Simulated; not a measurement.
# What PBE and HSE06 cost for ZrGa63O96

The system is a supercell of composition ZrGa63O96 with a charge of −1 per cell. A run at the HSE06 level (160 atoms, 1×1×1 k mesh) took 30 s, on one NVIDIA H100 GPU and 4 threads of an AMD EPYC 7R13 (Zen 3), building on an earlier run.

Cell: 160 atoms, edges of 12.456, 12.333 and 11.754 Å, angles of 90°, 103.7° and 90°, 10.96 Å³ per atom. Single points with forces, run with an electronic-structure code. Settings: no spin polarisation. Each one ran with one NVIDIA H100 GPU and 4 threads of an AMD EPYC 7R13 (Zen 3).
- PBE (plane waves to 420 eV with PAW (an earlier set); 2×2×2 shifted mesh; started from an earlier run; also populations and analysis of states): 31 s; gap 0.83 eV, largest force 0.029 eV/Å
- r²SCAN (plane waves to 500 eV with PAW (an earlier set); 1×1×1 mesh): 5.1 s; gap 2.00 eV, largest force 0.264 eV/Å
- HSE06 (plane waves to 420 eV with PAW (an earlier set); 1×1×1 mesh; started from an earlier run; also populations and analysis of states): 30 s; gap 2.22 eV, largest force 0.302 eV/Å

No ratio to PBE is drawn for r²SCAN or HSE06, since the runs differ in settings. At one k point in this cell, the results of HSE06 may be off.

Times are wall-clock times, each measured once on a shared host, where other jobs can slow it. Other jobs may have used the GPU too. The program was a development build of December 2026, and later builds may differ in speed. Gaps lie between the cell's highest filled and lowest empty level on the k mesh. The results hold for the settings shown, and need not be converged.
